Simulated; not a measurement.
# How long does CCSD(T) take for CH4IS?

CH4IS has 7 atoms, and is taken here with a charge of −1 and with spin multiplicity 1. A run at the CCSD(T)/def2-TZVPPD level (215 basis functions) needed 52 s, on 4 threads of an AMD EPYC 9B14. Every run below took under a minute.

Neighbour distances: C–S 1.81 Å, S–H 1.37 Å, C–H 1.09 Å. No bond of normal length joins I and CH4S, which come within 2.63 Å. Single points, computed with an electronic-structure code. Settings: core potential. Hardware for each run: 4 threads of an AMD EPYC 9B14.

| Method | Basis | Energy (hartree) | Correlation energy (hartree) | HOMO–LUMO gap (eV) | Wall time | Notes |
| --- | --- | --- | --- | --- | --- | --- |
| BLYP-D4 | def2-TZVPPD (215 functions) | −736.46660 | – | – | 1.3 s |  |
| PBE-D4 | def2-TZVPPD (215 functions) | −736.30206 | – | – | 1.1 s |  |
| B97M-V | def2-TZVPPD (215 functions) | −736.42300 | – | – | 4.4 s |  |
| r²SCAN-D4 | def2-TZVPPD (215 functions) | −736.60470 | – | – | 2.1 s |  |
| B3LYP-D4 | def2-TZVPPD (215 functions) | −736.67261 | – | – | 1.5 s |  |
| PBE0-D4 | def2-TZVPPD (215 functions) | −736.36893 | – | 4.83 | 1.5 s |  |
| ωB97M-V | def2-TZVPPD (215 functions) | −736.47069 | – | – | 3.9 s |  |
| PBE-QIDH | def2-TZVPPD (215 functions) | −736.12351 | – | – | 2.9 s | 10 frozen orbitals |
| MP2 | def2-QZVPPD (365 functions) | −735.59172 | −1.07838 | – | 7.5 s | 10 frozen orbitals |
| RPA@PBE | def2-TZVPPD (215 functions) | −735.74067 | −1.27511 | – | 3.1 s | 10 frozen orbitals |
| CCSD(T) | def2-TZVPPD (215 functions) | −735.41151 | −0.91150 | – | 52 s | 10 frozen orbitals |

With matching settings and hardware, PBE-QIDH/def2-TZVPPD took about 2.5 times as long as PBE-D4/def2-TZVPPD, RPA@PBE/def2-TZVPPD about 2.7 times and CCSD(T)/def2-TZVPPD about 45 times. No ratio to PBE-D4/def2-TZVPPD is drawn for MP2/def2-QZVPPD, since the runs differ in settings.

The CCSD(T)/def2-TZVPPD run was launched with `dft run in.yaml --threads 4 --pin off --events-out ev --progress --plain --max-ram 9574MiB`.

Each time is the wall time of a single run on a shared host, where other jobs can slow it. The times of the program are those of a development build of December 2026. Unless noted, its times include a search for a lower state from other starts. The results hold for the settings shown, and need not be converged.
